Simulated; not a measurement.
Timings for CeHg: PBE and r²SCAN

The system is a crystal of composition CeHg. A run at the r²SCAN level (2 atoms, 10×10×10 k mesh) finished in 9.4 s, on 8 threads of an Arm Neoverse N1.

Cell: 2 atoms, space group Pm-3m, edges of 3.808 Å, angles of 90°, 27.61 Å³ per atom. Single points with forces and stress, computed with an electronic-structure code. Settings: no spin polarisation.

Method  Basis        k mesh    Gap (eV)  Pressure (GPa)  Wall time  Hardware                    Notes
PBE+U   PAW, 420 eV  8×8×8     none      −0.7            3.9 s      4 threads, Arm Neoverse V1  U = 5 eV on Ce; also populations
r²SCAN  PAW, 500 eV  10×10×10  none      −0.8            9.4 s      8 threads, Arm Neoverse N1

No ratio is drawn from the two times, since the runs differ in hardware and settings.

The r²SCAN run was launched with:
    dft run input.yaml --threads 8 --pin off --max-ram 15360MiB --backend cpu --events-out ev --progress --plain --runs-dir out

Times are wall-clock times, each measured once on a host shared with other jobs, which makes it rough. The times of the program are those of a development build of December 2026. Results belong to these settings; their convergence is not shown here.
